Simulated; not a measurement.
# Timings for Mn: PBE, r²SCAN and more

The system is a crystal of composition Mn. A relaxation of cell and atoms at the r²SCAN level (2 atoms, 20×20×15 k mesh) took 7.4 min, on 4 threads of an Intel Xeon Platinum 8375C (Ice Lake).

Starting cell: 2 atoms, space group I4/mmm, edges of 2.580, 2.580 and 3.500 Å, angles of 90°, 11.65 Å³ per atom. Relaxations of cell and atoms, run with an electronic-structure code. Settings: a 20×20×15 k mesh; spin-polarised.

| Method | Basis | Relaxed volume (Å³/atom) | Gap (eV) | Wall time | Hardware |
| --- | --- | --- | --- | --- | --- |
| PBE | PAW, 420 eV | 11.44 | none | 22 s | 4 threads, Arm Neoverse V2 |
| PBEsol | PAW, 420 eV | 10.51 | none | 39 s | 4 threads, Arm Neoverse V2 |
| r²SCAN | PAW, 500 eV | 14.92 | none | 7.4 min | 4 threads, Intel Xeon Platinum 8375C (Ice Lake) |

No ratio to PBE is drawn for r²SCAN, since the runs differ in hardware and settings.

The r²SCAN run was launched with `dft run input.yaml --threads 4 --pin off --max-ram 10240MiB --backend cpu --events-out ev --progress --plain --runs-dir out`.

Times are wall-clock times, each measured once on a shared host, where other jobs can slow it. The times of the program are those of a development build of December 2026. With spin, its times can include a search for a lower state. Results belong to these settings; their convergence is not shown here.
